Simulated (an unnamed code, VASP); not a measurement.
# What PBE and HSE06 cost for CrAuO2

The system is a crystal of composition CrAuO2. A run at the HSE06 level (4 atoms, 4×4×2 k mesh) took 13 min in VASP, with 4 MPI ranks on an Intel Xeon Platinum 8559C (Emerald Rapids).

Starting cell: 4 atoms, space group R-3m, edges of 6.953 Å, angles of 29.3°, 17.86 Å³ per atom. Relaxations of cell and atoms, computed with the unnamed code. Further output: populations. Settings: plane waves to 420 eV with PAW; spin-polarised.
- PBE (12×12×12 mesh): relaxed volume 12.30 Å³/atom, gap 0.62 eV, net moment 3.00 μB
- PBEsol (10×10×10 mesh): relaxed volume 11.75 Å³/atom, gap 0.46 eV, net moment 3.00 μB

Another cell: 4 atoms, space group R-3m, edges of 2.962, 2.962 and 6.350 Å, angles of 103.5°, 103.5° and 60°, 11.61 Å³ per atom. Single point with forces, stress and populations, computed with VASP 6.6.1. Settings: plane waves to 520 eV with PAW (Au, Cr_pv, O); a 4×4×2 k mesh; spin-polarised; symmetry off. HSE06 took 13 min with 4 MPI ranks on an Intel Xeon Platinum 8559C (Emerald Rapids). Result: gap 0.45 eV, pressure 22.5 GPa, largest force 5.490 eV/Å, net moment 2.99 μB.

The forces show that the atoms are well away from equilibrium. The time of HSE06 includes a first step with PBE, which took 10 s.

Each step of the HSE06 run was launched with `mpirun -np 4 vasp_std > vasp.out`.

Each time is the wall time of a single run on a host shared with other jobs, which makes it rough. Gaps are read on the k mesh, which can miss the band edges. Results belong to these settings; their convergence is not shown here.
